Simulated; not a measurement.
# Timings for Ag5Pb2O6: PBE, r²SCAN and more

The system is a crystal of composition Ag5Pb2O6. A relaxation of cell and atoms at the r²SCAN level (13 atoms, 6×6×5 k mesh) took 54 s, on 4 threads of an AMD EPYC 9R45 (Zen 5). Every run below took under a minute.

Starting cell: 13 atoms, space group P31m, edges of 5.939, 5.939 and 6.428 Å, angles of 90°, 90° and 120°, 15.10 Å³ per atom. Relaxations of cell and atoms, run with an electronic-structure code. Settings: a 6×6×5 k mesh; no spin polarisation. Hardware for each run: 4 threads of an AMD EPYC 9R45 (Zen 5).

| Method | Basis | Relaxed volume (Å³/atom) | Gap (eV) | Wall time |
| --- | --- | --- | --- | --- |
| PBE | PAW (an earlier set), 420 eV | 15.90 | none | 33 s |
| PBEsol | PAW (an earlier set), 420 eV | 14.99 | none | 30 s |
| r²SCAN | PAW (an earlier set), 500 eV | 15.25 | none | 54 s |

No ratio to PBE is drawn for r²SCAN, since the runs differ in settings.

The r²SCAN run was launched with `dft run input.yaml --threads 4 --pin off --max-ram 10240MiB --backend cpu --events-out ev --progress --plain --runs-dir out`.

Each time is the wall time of a single run on a shared host, where other jobs can slow it. The times of the program are those of a development build of December 2026. The results hold for the settings shown, and need not be converged.
